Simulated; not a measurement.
Pd2Au2: results and run times by method

Pd2Au2 has 4 atoms, and is taken here as neutral and with spin multiplicity 1. A run at the CCSD(T)/def2-SVP level (126 basis functions) took 15 s, on 4 threads of an Arm Neoverse V2, building on an earlier run. Every run below took under a minute.

Neighbour distances: Au–Au 2.93 Å, Pd–Au 2.67 Å, Pd–Pd 2.75 Å. Single points, run with an electronic-structure code. Settings: no search from other starts; core potential; started from an earlier run. Each run used 4 threads of an Arm Neoverse V2.

Method      Basis                      Energy (hartree)  Correlation energy (hartree)  HOMO–LUMO gap (eV)  Wall time  Notes
LDA         def2-TZVP (160 functions)  −526.55591        –                             0.33                1.1 s
BLYP-D4     def2-TZVP (160 functions)  −527.30230        –                             0.33                2.0 s
r²SCAN-D4   def2-TZVP (160 functions)  −527.56514        –                             0.49                4.0 s
HF          def2-TZVP (160 functions)  −523.68303        –                             7.37                1.6 s
PBE0-D4     def2-TZVP (160 functions)  −527.32386        –                             2.10                2.8 s
r²SCANh-D4  def2-TZVP (160 functions)  −527.46912        –                             1.17                4.6 s
B2PLYP      def2-TZVP (160 functions)  −526.66734        –                             –                   4.9 s      no frozen orbitals
MP2         def2-TZVP (160 functions)  −525.55047        −1.86743                      –                   2.3 s      no frozen orbitals
RPA@PBE     def2-TZVP (160 functions)  −525.97482        −2.41594                      –                   5.5 s      no frozen orbitals
CCSD(T)     def2-SVP (126 functions)   −525.05305        −1.44228                      –                   15 s       no frozen orbitals

No ratio to LDA/def2-TZVP is drawn for the higher levels, because of different settings or a start from an earlier run.

The CCSD(T)/def2-SVP run was launched with:
    dft run in.yaml --threads 4 --pin off --events-out ev --progress --plain --max-ram 3916MiB

Times are wall-clock times, each measured once on a host shared with other jobs, which makes it rough. The times of the program are those of a development build of December 2026. Results belong to these settings; their convergence is not shown here.
